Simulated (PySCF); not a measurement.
# Timings for C6H7NO2S: LC-ωPBE and B3LYP

C6H7NO2S (SMILES CS(=O)(=O)c1ccccn1) has 17 atoms, and is taken here as neutral and with spin multiplicity 1. An NMR calculation at the B3LYP/pcSseg-1 level (212 basis functions) finished in 50 s in PySCF, on 1 thread of an Intel Xeon 6975P-C (Granite Rapids).

Neighbour distances include: S–O 1.44 Å, C–S 1.81 Å, C–N 1.32 Å, C–C 1.38 to 1.39 Å. NMR calculations, run with PySCF 2.14.0 (with in-house routines). Settings: pcSseg-1 (212 functions); density fitting. Hardware for each run: 1 thread of an Intel Xeon 6975P-C (Granite Rapids).

| Method | Mean C shielding (ppm) | Mean H shielding (ppm) | HOMO–LUMO gap (eV) | Wall time | Notes |
| --- | --- | --- | --- | --- | --- |
| B3LYP | 51.9 | 25.62 | 6.16 | 50 s | continuum solvent, chloroform; also field gradients and fields on a grid |
| LC-ωPBE | 57.5 | 25.48 | 11.29 | 41 s | continuum solvent, cyclohexane |

No ratio is drawn from the two times, since the runs differ in settings.

Each time is the wall time of a single run on a host shared with other jobs, which makes it rough. Results belong to these settings; their convergence is not shown here.
